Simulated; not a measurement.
The cost of calculations on Zn2S

Zn2S has 3 atoms, and is taken here as neutral and with spin multiplicity 1. A run at the PBE0-D4/def2-TZVP level (133 basis functions) finished in 1.9 s, on 4 threads of an Arm Neoverse V1, building on an earlier run. Every run below took under ten seconds.

Neighbour distances: Zn–S 2.18 Å. Single points, computed with an electronic-structure code. Settings: def2-TZVP (133 functions); no search from other starts; started from an earlier run. Each run used 4 threads of an Arm Neoverse V1.

Method     Energy (hartree)  HOMO–LUMO gap (eV)  Wall time
PBE-D4     −3956.29424       0.41                1.1 s
r²SCAN-D4  −3956.92503       0.45                2.9 s
PBE0-D4    −3956.34648       1.45                1.9 s

No ratio to PBE-D4 is drawn for r²SCAN-D4 or PBE0-D4, because of a start from an earlier run.

The PBE0-D4 run was launched with:
    dft run in.yaml --threads 4 --pin off --events-out ev --progress --plain --max-ram 3916MiB

Times are wall-clock times, each measured once on a shared host, where other jobs can slow it. The times of the program are those of a development build of December 2026. The results hold for the settings shown, and need not be converged.
